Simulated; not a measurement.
The cost of calculations on CHBF

CHBF (SMILES B1[C][F+]1) has 4 atoms, and is taken here with a charge of +1 and with spin multiplicity 1. A run at the r²SCAN-D4/def2-SVP level (47 basis functions) took 0.75 s, on 1 thread of an Arm Neoverse V2. Every run below took under ten seconds.

Neighbour distances: C–F 1.33 Å, B–F 1.40 Å, B–C 1.52 Å, B–H 1.16 Å. Single points, computed with an electronic-structure code. Hardware for each run: 1 thread of an Arm Neoverse V2.

Method     Basis                    Energy (hartree)  HOMO–LUMO gap (eV)  Wall time  Notes
r²SCAN-D4  def2-SVP (47 functions)  −162.59035        1.46                0.75 s     no search from other starts
HF         STO-3G (16 functions)    −159.93455        –                   0.06 s

No cost ratio is given, since the runs differ in settings.

The r²SCAN-D4/def2-SVP run was launched with:
    dft run input.yaml --threads 1 --pin off --max-ram 2610MiB --events-out events.jsonl --progress --plain --runs-dir runs

Each time is the wall time of a single run on a host shared with other jobs, which makes it rough. The program was a development build of December 2026, and later builds may differ in speed. Unless noted, its times include a search for a lower state from other starts. The results hold for the settings shown, and need not be converged.
